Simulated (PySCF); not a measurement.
# C6H4NS at 2 levels of theory: results, times and hardware

C6H4NS (SMILES N#Cc1cccc[s+]1) has 12 atoms, and is taken here with a charge of +1 and with spin multiplicity 1. An NMR calculation at the PBE0/pcSseg-1 level (163 basis functions) finished in 27 s in PySCF, on 1 thread of an Intel Xeon Platinum 8488C (Sapphire Rapids). Every run below took under a minute.

Neighbour distances: C–S 1.69 to 1.71 Å, C–N 1.14 Å, C–C 1.37 to 1.42 Å, C–H 1.08 Å. NMR calculations with field gradients and a triplet excitation, computed with PySCF 2.14.0 (with in-house routines). Settings: pcSseg-1 (163 functions); density fitting. Hardware for each run: 1 thread of an Intel Xeon Platinum 8488C (Sapphire Rapids).
- PBE0: 27 s; mean C shielding 38.1 ppm, mean H shielding 22.14 ppm, HOMO–LUMO gap 4.94 eV
- mPW1PW91: 23 s; mean C shielding 37.1 ppm, mean H shielding 22.21 ppm, HOMO–LUMO gap 4.94 eV

No cost ratio is given, since the runs differ in settings.

Each time is the wall time of a single run on a host shared with other jobs, which makes it rough. Results belong to these settings; their convergence is not shown here.
